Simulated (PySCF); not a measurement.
# How long does CAM-B3LYP take for C2H7Ta?

C2H7Ta has 10 atoms, and is taken here with a charge of +1 and with spin multiplicity 2. A run at the CAM-B3LYP level (95 basis functions) took 13 s in PySCF, on 2 threads of an Arm Neoverse V1, building on an earlier run. Every run below took under a minute.

Neighbour distances: Ta–C 2.06 Å, C–C 1.56 Å, Ta–H 1.75 to 2.21 Å, C–H 1.10 Å. Single points with forces, computed with PySCF 2.14.0. Settings: Ta def2-SVP with ECP60, H def2-SVP, C def2-SVP (95 functions); unrestricted; density fitting; started from an earlier run. Each one ran with 2 threads of an Arm Neoverse V1.

| Method | Energy (hartree) | Wall time |
| --- | --- | --- |
| revPBE | −137.01544 | 7.8 s |
| TPSS | −137.00709 | 13 s |
| CAM-B3LYP | −136.85332 | 13 s |
| ωB97X | −136.94385 | 13 s |

No ratio to revPBE is drawn for TPSS, CAM-B3LYP or ωB97X, because of a start from an earlier run.

The CAM-B3LYP run was launched with `OMP_NUM_THREADS=2 python run.py`.

Times are wall-clock times, each measured once on a shared host, where other jobs can slow it. Results belong to these settings; their convergence is not shown here.
